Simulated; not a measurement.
# CH2BClSi: results and run times by method

CH2BClSi has 6 atoms, and is taken here as neutral and with spin multiplicity 1. A run at the CCSD(T)/def2-TZVPP level (174 basis functions) took 21 s, on 2 threads of an Arm Neoverse V2. Every run below took under a minute.

Neighbour distances: B–Cl 1.68 Å, Si–C 1.67 Å, B–C 1.37 Å, H–H 0.75 Å. No bond of normal length joins CBClSi and H2, which come within 3.05 Å. Single points, run with an electronic-structure code. Settings: def2-TZVPP (174 functions). Hardware for each run: 2 threads of an Arm Neoverse V2.

| Method | Energy (hartree) | Correlation energy (hartree) | HOMO–LUMO gap (eV) | Wall time | Notes |
| --- | --- | --- | --- | --- | --- |
| PBE-D4 | −813.38904 | – | – | 1.3 s |  |
| r²SCAN-D4 | −813.71164 | – | – | 3.0 s |  |
| B3LYP-D4 | −813.86438 | – | – | 2.6 s |  |
| PBE0-D4 | −813.45080 | – | 4.91 | 5.5 s |  |
| ωB97M-V | −813.74090 | – | – | 6.0 s |  |
| CCSD(T) | −812.71849 | −0.61614 | – | 21 s | 12 frozen orbitals |

On like hardware and at like settings, r²SCAN-D4 took about 2.3 times as long as PBE-D4, ωB97M-V about 4.6 times and CCSD(T) about 16 times.

The CCSD(T) run was launched with `dft run in.yaml --threads 2 --pin off --events-out ev --progress --plain --max-ram 4352MiB`.

Each time is the wall time of a single run on a host shared with other jobs, which makes it rough. The program was a development build of December 2026, and later builds may differ in speed. Unless noted, its times include a search for a lower state from other starts. Results belong to these settings; their convergence is not shown here.
